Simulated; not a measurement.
ZrAl46N48: results and run times by method

The system is a supercell of composition ZrAl46N48 with a charge of −2 per cell. A run at the HSE06 level (95 atoms, 1×1×1 shifted k mesh) needed 3.3 min, on 8 threads of an Arm Neoverse V2. Every run below took under five minutes.

Cell: 95 atoms, edges of 10.842, 10.842 and 10.035 Å, angles of 90°, 90° and 120°, 10.75 Å³ per atom. Single points with forces, run with an electronic-structure code. Settings: a 1×1×1 shifted k mesh; no spin polarisation. Hardware for each run: 8 threads of an Arm Neoverse V2.

Method  Basis                         Gap (eV)  Largest force (eV/Å)  Wall time
r²SCAN  PAW (an earlier set), 500 eV  3.71      0.210                 17 s
HSE06   PAW (an earlier set), 420 eV  4.59      0.293                 3.3 min

No cost ratio is given, since the runs differ in settings.

The HSE06 run was launched with:
    dft run input.yaml --threads 8 --pin off --max-ram 19783MiB --backend cpu --events-out ev --progress --plain --runs-dir out

Each time is the wall time of a single run on a host shared with other jobs, which makes it rough. The times of the program are those of a development build of December 2026. Gaps lie between the cell's highest filled and lowest empty level on the k mesh. The results hold for the settings shown, and need not be converged.
